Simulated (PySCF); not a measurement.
# C5H5Cl2F: results and run times by method

C5H5Cl2F (SMILES C=C1C(F)C(Cl)C1Cl) has 13 atoms, and is taken here as neutral and with spin multiplicity 1. An NMR calculation at the PBE0/pcSseg-1 level (175 basis functions) finished in 21 s in PySCF, on 1 thread of an Arm Neoverse V1. Every run below took under a minute.

Neighbour distances: C–Cl 1.76 to 1.78 Å, C–F 1.37 Å, C–C 1.32 to 1.55 Å, C–H 1.08 to 1.09 Å. NMR calculations, run with PySCF 2.14.0 (with in-house routines). Settings: pcSseg-1 (175 functions); density fitting. Each run used 1 thread of an Arm Neoverse V1.

| Method | Mean C shielding (ppm) | Mean H shielding (ppm) | HOMO–LUMO gap (eV) | Wall time |
| --- | --- | --- | --- | --- |
| LDA | 75.7 | 25.72 | 4.37 | 24 s |
| PBE0 | 84.9 | 26.28 | 6.73 | 21 s |

On like hardware and at like settings, PBE0 took about 0.85 times as long as LDA. A ratio under one can come from fewer iterations or a quieter host.

Times are wall-clock times, each measured once on a host shared with other jobs, which makes it rough. The results hold for the settings shown, and need not be converged.
